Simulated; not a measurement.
# What r²SCAN and PBE0 cost for GaSiH2F2

GaSiH2F2 (SMILES F[SiH](F)[GaH+]) has 6 atoms, and is taken here with a charge of +1 and with spin multiplicity 3, which need not be its ground state. A run at the PBE0/def2-TZVPD level (195 basis functions) took 23 s, on 2 threads of an Intel Xeon 6975P-C (Granite Rapids). Every run below took under a minute.

Neighbour distances: Ga–Si 2.47 Å, Si–F 1.60 Å, Ga–H 1.55 Å, Si–H 1.47 Å. Single point, computed with an electronic-structure code. Settings: def2-TZVPD (195 functions); unrestricted. PBE0 took 23 s on 2 threads of an Intel Xeon 6975P-C (Granite Rapids). Result: energy −2414.45086 hartree.

Another geometry was used too. Neighbour distances: Ga–Si 2.50 Å, Si–F 1.59 Å, Ga–H 1.64 Å, Si–H 1.45 Å. Single point, computed with an electronic-structure code. Settings: def2-SVP (88 functions); unrestricted; no search from other starts. r²SCAN-D4 took 6.0 s on 2 threads of an Intel Xeon 6975P-C (Granite Rapids). Result: energy −2414.27927 hartree.

The PBE0/def2-TZVPD run was launched with `dft run input.yaml --threads 2 --pin off --max-ram 4350MiB --events-out events.jsonl --progress --plain --runs-dir runs`.

Each time is the wall time of a single run on a shared host, where other jobs can slow it. The times of the program are those of a development build of December 2026. Unless noted, its times include a search for a lower state from other starts. The results hold for the settings shown, and need not be converged.
